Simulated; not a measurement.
CClF2Sn: results and run times by method

CClF2Sn (SMILES F[C](F)=[Sn-][Cl]) has 5 atoms, and is taken here with a charge of −1 and with spin multiplicity 3, which need not be its ground state. A run at the PBE0/def2-TZVPD level (219 basis functions) needed 18 s, on 2 threads of an Arm Neoverse V1. Every run below took under a minute.

Neighbour distances: Sn–Cl 2.55 Å, Sn–C 2.08 Å, C–F 1.35 to 1.37 Å. Single point, computed with an electronic-structure code. Settings: def2-TZVPD (219 functions); unrestricted; core potential. PBE0 took 18 s on 2 threads of an Arm Neoverse V1. Result: energy −912.05839 hartree.

Another geometry was used too. Neighbour distances: Sn–Cl 2.49 Å, Sn–C 2.07 Å, C–F 1.38 to 1.40 Å. Single point, run with an electronic-structure code. Settings: def2-SVPD (125 functions); unrestricted; no search from other starts; core potential. r²SCAN-D4 took 4.8 s on 2 threads of an Arm Neoverse V1. Result: energy −911.95133 hartree.

The PBE0/def2-TZVPD run was launched with:
    dft run input.yaml --threads 2 --pin off --max-ram 4350MiB --events-out events.jsonl --progress --plain --runs-dir runs

Each time is the wall time of a single run on a host shared with other jobs, which makes it rough. The times of the program are those of a development build of December 2026. Unless noted, its times include a search for a lower state from other starts. Results belong to these settings; their convergence is not shown here.
